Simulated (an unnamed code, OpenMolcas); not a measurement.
# How long does CCSD(T) take for SnH3Br?

SnH3Br has 5 atoms, and is taken here as neutral and with spin multiplicity 1. A run at the CCSD(T)/def2-TZVPP level (140 basis functions) took 63 s in the unnamed code, on 4 threads of an Intel Xeon at 2.5 GHz, building on an earlier run.

Neighbour distances: Sn–Br 2.49 Å, Sn–H 1.70 Å. Single points, computed with the unnamed code. Settings: core potential; started from an earlier run. Each one ran with 4 threads of an Intel Xeon at 2.5 GHz.

| Method | Basis | Energy (hartree) | Correlation energy (hartree) | HOMO–LUMO gap (eV) | Dipole (D) | Wall time | Notes |
| --- | --- | --- | --- | --- | --- | --- | --- |
| PBE-D4 | def2-TZVP (116 functions) | −2789.88406 | – | 4.98 | – | 4.4 s | no search from other starts |
| revPBE-D4 | def2-TZVP (116 functions) | −2790.11141 | – | 5.03 | – | 5.5 s | no search from other starts |
| B97M-V | def2-TZVP (116 functions) | −2789.82491 | – | 5.67 | – | 15 s | no search from other starts |
| r²SCAN-D4 | def2-TZVP (116 functions) | −2790.34537 | – | 5.60 | 2.35 | 11 s | no search from other starts; also forces |
| HF | def2-TZVP (116 functions) | −2787.54384 | – | 12.81 | – | 5.5 s | no search from other starts |
| B3LYP-D4 | def2-TZVP (116 functions) | −2790.39307 | – | 6.53 | – | 8.6 s | no search from other starts |
| BHLYP-D4 | def2-TZVP (116 functions) | −2790.20699 | – | 8.97 | – | 7.5 s | no search from other starts |
| PBE0-D4 | def2-TZVP (116 functions) | −2789.98864 | – | 7.06 | – | 9.1 s |  |
| B2PLYP | def2-TZVP (116 functions) | −2789.67954 | – | – | – | 13 s | 13 frozen orbitals; no search from other starts |
| MP2 | def2-TZVP (116 functions) | −2788.14110 | −0.59721 | – | – | 11 s | 13 frozen orbitals; no search from other starts |
| RPA@PBE | def2-TZVP (116 functions) | −2788.40312 | −0.89715 | – | – | 12 s | 13 frozen orbitals; no search from other starts |
| CCSD(T) | def2-TZVPP (140 functions) | −2788.18635 | −0.64187 | – | – | 63 s | 13 frozen orbitals; no search from other starts |

No ratio to PBE-D4/def2-TZVP is drawn for the higher levels, because of different settings or a start from an earlier run.

Another geometry was used too. Neighbour distances: Sn–Br 2.46 Å, Sn–H 1.67 Å. Single points, run with OpenMolcas 26.06. Hardware for each run: 1 thread of an Intel Xeon 6975P-C (Granite Rapids).

| Method | Basis | Energy (hartree) | Correlation energy (hartree) | HOMO–LUMO gap (eV) | Dipole (D) | Notes |
| --- | --- | --- | --- | --- | --- | --- |
| r²SCAN | def2-SVP (73 functions) | −2790.02545 | – | 5.80 | 2.27 | core potential; also forces |
| HF | def2-SVP (73 functions) | −2787.21508 | – | 13.33 | 2.54 | core potential; also forces |
| PBE0 | def2-SVP (73 functions) | −2789.66032 | – | 7.29 | 2.27 | core potential; also forces |
| MP2 | def2-SVPD (97 functions) | −2787.58312 | −0.36399 | – | – | 13 frozen orbitals; core potential |
| CCSD | ANO-R0 (48 functions) | −8779.82341 | −0.04641 | – | – | 27 frozen orbitals; sfX2C |

The CCSD(T)/def2-TZVPP run was launched with `dft run in.yaml --threads 4 --pin off --events-out ev --progress --plain --max-ram 3916MiB`.

Each time is the wall time of a single run on a shared host, where other jobs can slow it. The times of the unnamed code are those of a development build of December 2026. Unless noted, its times include a search for a lower state from other starts. Results belong to these settings; their convergence is not shown here.
